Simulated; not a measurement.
# How long does CCSD(T) take for Ca3Si?

Ca3Si has 4 atoms, and is taken here as neutral and with spin multiplicity 5, which need not be its ground state. A run at the CCSD(T)/def2-TZVPP level (150 basis functions) finished in 2.1 min, on 4 threads of an Arm Neoverse V1, building on an earlier run. Every run below took under five minutes.

Neighbour distances: Ca–Ca 3.67 to 4.15 Å, Ca–Si 2.87 to 2.88 Å. Single points, run with an electronic-structure code. Settings: unrestricted; no search from other starts; started from an earlier run. Each one ran with 4 threads of an Arm Neoverse V1.

| Method | Basis | Energy (hartree) | Correlation energy (hartree) | Wall time | Notes |
| --- | --- | --- | --- | --- | --- |
| BLYP-D4 | def2-TZVP (145 functions) | −2322.18197 | – | 5.0 s |  |
| PBE-D4 | def2-TZVP (145 functions) | −2321.36262 | – | 5.5 s |  |
| r²SCAN-D4 | def2-TZVP (145 functions) | −2322.02550 | – | 30 s |  |
| CAM-B3LYP-D4 | def2-TZVP (145 functions) | −2322.23126 | – | 11 s |  |
| PBE0-D4 | def2-TZVP (145 functions) | −2321.51755 | – | 8.0 s |  |
| ωB97X-V | def2-TZVP (145 functions) | −2321.80921 | – | 34 s |  |
| PBE-QIDH | def2-TZVP (145 functions) | −2321.11260 | – | 12 s | 20 frozen orbitals |
| MP2 | def2-TZVP (145 functions) | −2319.83177 | −0.67680 | 5.5 s | 20 frozen orbitals |
| RPA@PBE | def2-TZVP (145 functions) | −2320.24149 | −1.16735 | 7.0 s | 20 frozen orbitals |
| CCSD(T) | def2-TZVPP (150 functions) | −2319.93115 | −0.77614 | 2.1 min | 20 frozen orbitals |

No ratio to PBE-D4/def2-TZVP is drawn for the higher levels, because of different settings or a start from an earlier run. ⟨S²⟩ of the unrestricted determinant reaches 6.37, against 6.00 for a pure spin state.

The CCSD(T)/def2-TZVPP run was launched with `dft run in.yaml --threads 4 --pin off --events-out ev --progress --plain --max-ram 3916MiB`.

Times are wall-clock times, each measured once on a shared host, where other jobs can slow it. The times of the program are those of a development build of December 2026. Results belong to these settings; their convergence is not shown here.
